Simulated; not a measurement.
# The cost of calculations on C6H16Sn

C6H16Sn has 23 atoms, and is taken here with a charge of +1 and with spin multiplicity 2. A run at the PBE0-D4/def2-TZVP level (332 basis functions) finished in 72 s, on 4 threads of an Intel Xeon at 2.5 GHz. Every run below took under five minutes.

Neighbour distances: Sn–C 2.16 to 2.17 Å, C–C 1.53 Å, Sn–H 1.73 Å, C–H 1.10 to 1.11 Å. Single points, computed with an electronic-structure code. Settings: def2-TZVP (332 functions); unrestricted; no search from other starts; core potential. Hardware for each run: 4 threads of an Intel Xeon at 2.5 GHz.

| Method | Energy (hartree) | Wall time | Notes |
| --- | --- | --- | --- |
| BLYP-D4 | −452.15203 | 21 s | started from an earlier run |
| PBE-D4 | −451.98838 | 21 s | started from an earlier run |
| PBE0-D4 | −452.03836 | 72 s |  |

No ratio to PBE-D4 is drawn for PBE0-D4, since the runs differ in settings.

The PBE0-D4 run was launched with `dft run in.yaml --threads 4 --pin off --events-out ev --progress --plain --max-ram 4787MiB`.

Each time is the wall time of a single run on a shared host, where other jobs can slow it. The program was a development build of December 2026, and later builds may differ in speed. The results hold for the settings shown, and need not be converged.
